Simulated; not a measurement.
# AgSnSi: results and run times by method

AgSnSi (SMILES [Si+]#[Sn][Ag]) has 3 atoms, and is taken here with a charge of +1 and with spin multiplicity 3, which need not be its ground state. A run at the CCSD(T)/def2-TZVPP level (148 basis functions) took 3.3 min, on 1 thread of an Intel Xeon at 2.5 GHz (Skylake/Cascade Lake).

Neighbour distances: Ag–Sn 2.68 Å, Sn–Si 2.52 Å. Single point, run with an electronic-structure code. Settings: def2-TZVPP (148 functions); unrestricted; core potential. CCSD(T) (9 frozen orbitals) took 3.3 min on 1 thread of an Intel Xeon at 2.5 GHz (Skylake/Cascade Lake). Result: energy −649.19732 hartree, correlation energy −1.02905 hartree.

Another geometry was used too. Neighbour distances: Ag–Sn 2.94 Å, Sn–Si 2.52 Å. Single point, computed with an electronic-structure code. Settings: def2-SVP (75 functions); unrestricted; no search from other starts; core potential. r²SCAN-D4 took 8.1 s on 1 thread of an Intel Xeon at 2.5 GHz (Skylake/Cascade Lake). Result: energy −650.45735 hartree.

The CCSD(T)/def2-TZVPP run was launched with `dft run input.yaml --threads 1 --pin off --max-ram 2610MiB --events-out events.jsonl --progress --plain --runs-dir runs`.

Each time is the wall time of a single run on a host shared with other jobs, which makes it rough. The times of the program are those of a development build of December 2026. Unless noted, its times include a search for a lower state from other starts. Results belong to these settings; their convergence is not shown here.
